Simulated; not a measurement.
# AlSbH5Te: results and run times by method

AlSbH5Te (SMILES [SbH3+][AlH2-][Te]) has 8 atoms, and is taken here as neutral and with spin multiplicity 2. A run at the r²SCAN-D4/def2-SVP level (95 basis functions) needed 5.7 s, on 2 threads of an Arm Neoverse V1. Every run below took under ten seconds.

Neighbour distances: Al–Te 2.52 Å, Al–Sb 2.81 Å, Sb–H 1.68 Å, Al–H 1.57 Å. Single points, run with an electronic-structure code. Settings: unrestricted. Each run used 2 threads of an Arm Neoverse V1.

| Method | Basis | Energy (hartree) | Wall time | Notes |
| --- | --- | --- | --- | --- |
| r²SCAN-D4 | def2-SVP (95 functions) | −753.76280 | 5.7 s | no search from other starts; core potential |
| HF | STO-3G (68 functions) | −13040.43869 | 6.3 s |  |

No ratio is drawn from the two times, since the runs differ in settings.

The r²SCAN-D4/def2-SVP run was launched with `dft run input.yaml --threads 2 --pin off --max-ram 4350MiB --events-out events.jsonl --progress --plain --runs-dir runs`.

Times are wall-clock times, each measured once on a host shared with other jobs, which makes it rough. The times of the program are those of a development build of December 2026. Unless noted, its times include a search for a lower state from other starts. The results hold for the settings shown, and need not be converged.
